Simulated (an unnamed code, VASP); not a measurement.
# NaGeH5 at 2 levels of theory: results, times and hardware

The system is a crystal of composition NaGeH5. A relaxation of cell and atoms at the r²SCAN+rVV10 level (7 atoms, 8×8×4 k mesh) finished in 17 min in VASP, with 1 MPI rank on an Intel Xeon.

Starting cell: 7 atoms, space group P4/mmm, edges of 3.049, 3.049 and 6.597 Å, angles of 90°, 8.76 Å³ per atom. Relaxation of cell and atoms, run with VASP 6.6.1. Settings: plane waves to 550 eV with PAW (Ge_d, H, Na_pv); an 8×8×4 k mesh; no spin polarisation. r²SCAN+rVV10 took 17 min with 1 MPI rank on an Intel Xeon. Result: relaxed volume 9.25 Å³/atom, no gap.

The time of r²SCAN+rVV10 includes a first relaxation with PBE, which took 3.4 min.

Starting cell: 7 atoms, space group P1, edges of 3.502, 3.318 and 4.951 Å, angles of 89.9°, 89.1° and 91.4°, 8.22 Å³ per atom. Relaxation of cell and atoms, computed with the unnamed code. Settings: plane waves to 420 eV with PAW; a 6×6×4 k mesh; no spin polarisation; PBEsol. Result: relaxed volume 11.91 Å³/atom, gap 2.54 eV.

Each step of the r²SCAN+rVV10 run was launched with `mpirun -np 1 vasp_std > vasp.out`.

Each time is the wall time of a single run on a shared host, where other jobs can slow it. The unnamed code was a development build of December 2026. Gaps are read on the k mesh, which can miss the band edges. The results hold for the settings shown, and need not be converged.
